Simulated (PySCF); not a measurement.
# C3H9AsO3: results and run times by method

C3H9AsO3 (SMILES CO[As](OC)OC) has 16 atoms, and is taken here as neutral and with spin multiplicity 1. An NMR calculation at the PBE0/pcSseg-1 level (188 basis functions) finished in 90 s in PySCF, on 1 thread of an AMD EPYC.

Neighbour distances: As–O 1.78 Å, C–O 1.40 to 1.41 Å, C–H 1.10 to 1.11 Å. NMR calculations, computed with PySCF 2.14.0 (with in-house routines). Settings: pcSseg-1 (188 functions); density fitting. Each run used 1 thread of an AMD EPYC.
- PBE0 (also field gradients and fields on a grid): 90 s; mean C shielding 133.5 ppm, mean H shielding 27.69 ppm, HOMO–LUMO gap 7.32 eV
- ωB97X-D: 89 s; mean C shielding 133.6 ppm, mean H shielding 27.83 ppm, HOMO–LUMO gap 10.96 eV

No cost ratio is given, since the runs differ in settings.

Times are wall-clock times, each measured once on a shared host, where other jobs can slow it. Results belong to these settings; their convergence is not shown here.
